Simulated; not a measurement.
# The cost of calculations on InGeSiH3

InGeSiH3 has 6 atoms, and is taken here as neutral and with spin multiplicity 1. A run at the r²SCAN-D4/def2-SVP level (91 basis functions) finished in 1.8 s, on 2 threads of an Intel Xeon Platinum 8259CL (Cascade Lake).

Neighbour distances: In–Ge 2.83 Å, Ge–Si 2.42 Å, Ge–H 1.61 Å. No bond of normal length joins InGeSiH, H and H, which come within 1.87 Å. Single points, run with an electronic-structure code. Hardware for each run: 2 threads of an Intel Xeon Platinum 8259CL (Cascade Lake).

| Method | Basis | Energy (hartree) | HOMO–LUMO gap (eV) | Wall time | Notes |
| --- | --- | --- | --- | --- | --- |
| r²SCAN-D4 | def2-SVP (91 functions) | −2558.03207 | 1.48 | 1.8 s | no search from other starts; core potential |
| HF | STO-3G (57 functions) | −8021.74268 | – | 0.83 s |  |

No ratio is drawn from the two times, since the runs differ in settings.

The r²SCAN-D4/def2-SVP run was launched with `dft run input.yaml --threads 2 --pin off --max-ram 4350MiB --events-out events.jsonl --progress --plain --runs-dir runs`.

Times are wall-clock times, each measured once on a shared host, where other jobs can slow it. The times of the program are those of a development build of December 2026. Unless noted, its times include a search for a lower state from other starts. Results belong to these settings; their convergence is not shown here.
